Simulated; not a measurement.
# The cost of calculations on CH6GaNO

CH6GaNO has 10 atoms, and is taken here with a charge of +1 and with spin multiplicity 2. A run at the CCSD(T)/cc-pVDZ level (99 basis functions) took 3.5 min, on 1 thread of an Arm Neoverse V1. Every run below took under five minutes.

Neighbour distances include: Ga–O 1.80 Å, Ga–N 1.81 Å, Ga–C 1.96 Å, O–H 0.96 Å. Single points, computed with an electronic-structure code. Settings: unrestricted. Hardware for each run: 1 thread of an Arm Neoverse V1.

| Method | Basis | Energy (hartree) | Correlation energy (hartree) | Wall time | Notes |
| --- | --- | --- | --- | --- | --- |
| PBE | cc-pVDZ (99 functions) | −2095.74097 | – | 57 s |  |
| SVWN5 | cc-pVDZ (99 functions) | −2091.82987 | – | 20 s |  |
| r²SCAN | cc-pVDZ (99 functions) | −2096.13725 | – | 41 s |  |
| HF | cc-pVDZ (99 functions) | −2093.65985 | – | 9.9 s |  |
| B3LYP | 6-31G* (92 functions) | −2096.03041 | – | 28 s |  |
| PBE0 | cc-pVDZ (99 functions) | −2095.78870 | – | 28 s |  |
| MP2 | cc-pVDZ (99 functions) | −2094.21094 | −0.55109 | 18 s | 12 frozen orbitals |
| CCSD(T) | cc-pVDZ (99 functions) | −2094.26969 | −0.60983 | 3.5 min | 12 frozen orbitals |

No ratio to PBE/cc-pVDZ is drawn for the higher levels, because of different settings or searches for a lower state. MP2/cc-pVDZ gives 90 % of the correlation energy of CCSD(T)/cc-pVDZ.

Neighbour distances include: Ga–O 1.80 Å, Ga–N 1.81 Å, Ga–C 1.96 Å, O–H 0.96 Å. Single point, run with an electronic-structure code. Settings: def2-TZVPP (225 functions); unrestricted. RPA@r²SCAN (12 frozen orbitals) took 42 s on 4 threads of an Intel Xeon Platinum 8581C (Emerald Rapids). Result: energy −2094.98156 hartree, correlation energy −1.28904 hartree.

The CCSD(T)/cc-pVDZ run was launched with `dft run job.yaml --threads 1 --pin off --max-ram 2610MiB --events-out events.jsonl --progress --plain --runs-dir runs`.

Times are wall-clock times, each measured once on a shared host, where other jobs can slow it. The program was a development build of December 2026, and later builds may differ in speed. Unless noted, its times include a search for a lower state from other starts. The results hold for the settings shown, and need not be converged.
